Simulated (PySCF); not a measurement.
# What PBE and B3LYP cost for C6H11NO3S

C6H11NO3S (SMILES COC(=O)C(CS)NC(C)=O) has 22 atoms, and is taken here as neutral and with spin multiplicity 1. An NMR calculation at the B3LYP/pcSseg-1 level (249 basis functions) needed 77 s in PySCF, on 1 thread of an Intel Xeon at 2.3 GHz. Every run below took under five minutes.

Neighbour distances include: C–S 1.83 Å, C–O 1.20 to 1.42 Å, C–N 1.36 to 1.44 Å, C–C 1.51 to 1.53 Å. NMR calculations, computed with PySCF 2.14.0 (with in-house routines). Settings: pcSseg-1 (249 functions); density fitting. Each run used 1 thread of an Intel Xeon at 2.3 GHz.

| Method | Mean C shielding (ppm) | Mean H shielding (ppm) | HOMO–LUMO gap (eV) | Wall time | Notes |
| --- | --- | --- | --- | --- | --- |
| PBE | 97.6 | 28.24 | 4.50 | 1.9 min |  |
| B3LYP | 95.0 | 28.46 | 6.46 | 77 s |  |
| PBE0 | 101.0 | 28.34 | 6.97 | 1.7 min | also fields on a grid |

At the same numerical settings on the same kind of machine, B3LYP took about 0.69 times as long as PBE. A ratio under one can come from fewer iterations or a quieter host. No ratio to PBE is drawn for PBE0, since the runs differ in settings.

Each time is the wall time of a single run on a shared host, where other jobs can slow it. Results belong to these settings; their convergence is not shown here.
